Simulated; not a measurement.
# CHGeS at 4 levels of theory: results, times and hardware

CHGeS (SMILES [CH]1=[Ge][S]1) has 4 atoms, and is taken here as neutral and with spin multiplicity 2. A run at the CCSD(T)/def2-SVP level (69 basis functions) took 9.6 s, on 1 thread of an Arm Neoverse V1. Every run below took under a minute.

Neighbour distances: Ge–S 2.45 Å, Ge–C 1.87 Å, C–S 1.73 Å, C–H 1.09 Å. Single points, computed with an electronic-structure code. Settings: unrestricted. Each run used 1 thread of an Arm Neoverse V1.
- PBE0 (def2-TZVPD, 146 functions; also forces): 11 s; energy −2513.43410 hartree, dipole 1.54 D
- MP2 (def2-TZVPP, 135 functions; 15 frozen orbitals): 9.6 s; energy −2511.86870 hartree, correlation energy −0.54709 hartree
- CCSD(T) (def2-SVP, 69 functions; 15 frozen orbitals): 9.6 s; energy −2511.36967 hartree, correlation energy −0.49815 hartree

No ratio to PBE0/def2-TZVPD is drawn for MP2/def2-TZVPP or CCSD(T)/def2-SVP, since the runs differ in settings.

Another geometry was used too. Neighbour distances: Ge–S 2.31 Å, Ge–C 1.86 Å, C–S 1.74 Å, C–H 1.08 Å. Single point, run with an electronic-structure code. Settings: def2-SVP (69 functions); unrestricted; no search from other starts. r²SCAN-D4 took 3.9 s on 1 thread of an Arm Neoverse V1. Result: energy −2513.38264 hartree.

The CCSD(T)/def2-SVP run was launched with `dft run input.yaml --threads 1 --pin off --max-ram 2610MiB --events-out events.jsonl --progress --plain --runs-dir runs`.

Times are wall-clock times, each measured once on a host shared with other jobs, which makes it rough. The times of the program are those of a development build of December 2026. Unless noted, its times include a search for a lower state from other starts. Results belong to these settings; their convergence is not shown here.
